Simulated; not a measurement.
# The cost of calculations on Nb2O5

Nb2O5 has 7 atoms, and is taken here with a charge of −1 and with spin multiplicity 2. A run at the RPA@PBE/def2-TZVPD level (280 basis functions) needed 9.5 s, on 4 threads of an AMD EPYC 9R45 (Zen 5), building on an earlier run. Every run below took under a minute.

Neighbour distances: Nb–Nb 3.03 Å, Nb–O 1.71 to 1.96 Å, O–O 1.45 Å. Single points, computed with an electronic-structure code. Settings: unrestricted; no search from other starts. Each run used 4 threads of an AMD EPYC 9R45 (Zen 5).

| Method | Basis | Energy (hartree) | Correlation energy (hartree) | Wall time | Notes |
| --- | --- | --- | --- | --- | --- |
| PBE-D4 | def2-TZVPD (280 functions) | −490.18443 | – | 7.5 s | core potential; started from an earlier run |
| r²SCAN-D4 | def2-TZVPD (280 functions) | −490.37784 | – | 17 s | core potential; started from an earlier run; also forces |
| HF | STO-3G (79 functions) | −7801.37550 | – | 1.9 s |  |
| CAM-B3LYP-D4 | def2-TZVPD (280 functions) | −490.26076 | – | 28 s | core potential; started from an earlier run |
| HSE06-D4 | def2-TZVP (235 functions) | −490.02590 | – | 4.7 s | core potential; also forces |
| PBE0-D4 | def2-TZVPD (280 functions) | −490.04818 | – | 13 s | core potential; started from an earlier run |
| B2PLYP | def2-TZVPD (280 functions) | −490.05126 | – | 15 s | 5 frozen orbitals; core potential; started from an earlier run |
| MP2 | def2-TZVPD (280 functions) | −489.35798 | −1.99310 | 13 s | 5 frozen orbitals; core potential; started from an earlier run |
| RPA@PBE | def2-TZVPD (280 functions) | −490.08984 | −2.89898 | 9.5 s | 5 frozen orbitals; core potential; started from an earlier run |

No ratio to PBE-D4/def2-TZVPD is drawn for the higher levels, because of different settings or a start from an earlier run. The highest filled level lies above zero in at least one run, where the extra charge is then held only by the finite basis. ⟨S²⟩ of the unrestricted determinant reaches 1.63, against 0.75 for a pure spin state.

The RPA@PBE/def2-TZVPD run was launched with `dft run in.yaml --threads 4 --pin off --events-out ev --progress --plain --max-ram 4787MiB`.

Each time is the wall time of a single run on a shared host, where other jobs can slow it. The program was a development build of December 2026, and later builds may differ in speed. The results hold for the settings shown, and need not be converged.
